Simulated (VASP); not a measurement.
# TiSi11N15: results and run times by method

The system is a supercell of composition TiSi11N15. A run at the PBE0 level (27 atoms, 1×1×1 k mesh) took 96 s in VASP, on one NVIDIA H100 GPU and 1 MPI rank on an AMD EPYC 7R13 (Zen 3).

Cell: 27 atoms, edges of 7.663, 7.663 and 5.852 Å, angles of 90°, 90° and 120°, 11.02 Å³ per atom. Single points with forces, stress and populations, run with VASP 6.6.1. Settings: plane waves to 520 eV with PAW (N, Si, Ti_sv); a 1×1×1 k mesh; spin-polarised; total moment held.
- PBE (also fields on a grid): 2.1 min with 1 MPI rank on an Intel Xeon (Emerald Rapids); pressure 6.0 GPa, largest force 0.042 eV/Å, net moment 1.00 μB
- PBE0 (PRECFOCK = Fast): 96 s on one NVIDIA H100 GPU and 1 MPI rank on an AMD EPYC 7R13 (Zen 3); pressure −0.8 GPa, largest force 0.352 eV/Å, net moment 1.00 μB

No ratio is drawn from the two times, since the runs differ in hardware and settings. The time of PBE0 includes a first step with PBE, which took 40 s. A busy host probably lengthened the run of PBE0.

Each step of the PBE0 run was launched with `mpirun -np 1 vasp_gam > vasp.out`.

Each time is the wall time of a single run on a host shared with other jobs, which makes it rough. Other jobs may have used the GPU too. The 1×1×1 mesh is coarse, and a denser one would cost more. The results hold for the settings shown, and need not be converged.
